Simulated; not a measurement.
# What PBE and RPA@PBE cost for C20H4F8MnN5

C20H4F8MnN5 has 38 atoms, and is taken here as neutral and with spin multiplicity 1. A run at the RPA@PBE/def2-SVP level (513 basis functions) needed 8.6 s, on one NVIDIA H100 GPU and 2 threads of an AMD EPYC 7R13 (Zen 3), building on an earlier run. Every run below took under a minute.

Neighbour distances include: Mn–N 1.49 to 2.03 Å, C–F 1.33 Å, C–N 1.38 Å, C–C 1.37 to 1.45 Å. Single points, run with an electronic-structure code. Settings: no search from other starts; started from an earlier run. Each run used one NVIDIA H100 GPU and 2 threads of an AMD EPYC 7R13 (Zen 3).

| Method | Basis | Energy (hartree) | Correlation energy (hartree) | HOMO–LUMO gap (eV) | Dipole (D) | Wall time | Notes |
| --- | --- | --- | --- | --- | --- | --- | --- |
| PBE-D4 | def2-SVP (513 functions) | −2984.49882 | – | 1.33 | 1.01 | 4.6 s | density fitting; also forces |
| revPBE-D4 | def2-SVP (513 functions) | −2986.17072 | – | 1.36 | – | 3.6 s | density fitting |
| r²SCAN-D4 | def2-SVP (513 functions) | −2985.67208 | – | 1.90 | – | 4.6 s | density fitting |
| HF | 6-31G (332 functions) | −2976.11856 | – | 6.71 | – | 4.9 s |  |
| B3LYP-D4 | 6-31G (332 functions) | −2987.54334 | – | 3.13 | – | 5.0 s |  |
| PBE0-D4 | def2-SVP (513 functions) | −2984.42922 | – | 3.31 | 0.87 | 5.5 s | density fitting; also forces |
| r²SCANh-D4 | def2-SVP (513 functions) | −2985.52087 | – | 2.73 | – | 4.7 s | density fitting |
| B2PLYP | def2-SVP (513 functions) | −2984.70707 | – | – | – | 6.5 s | 38 frozen orbitals; density fitting |
| MP2 | def2-SVP (513 functions) | −2980.75352 | −5.45170 | – | – | 17 s | 38 frozen orbitals |
| RPA@PBE | def2-SVP (513 functions) | −2982.78733 | −7.83390 | – | – | 8.6 s | 38 frozen orbitals |

No ratio to PBE-D4/def2-SVP is drawn for the higher levels, because of different settings or a start from an earlier run.

The RPA@PBE/def2-SVP run was launched with `dft run in.yaml --threads 2 --pin off --events-out ev --progress --plain --max-ram 20480MiB --backend cuda --devices 0, --max-vram 18GiB`.

Times are wall-clock times, each measured once on a shared host, where other jobs can slow it. Other jobs may have used the GPU too. The times of the program are those of a development build of December 2026. Results belong to these settings; their convergence is not shown here.
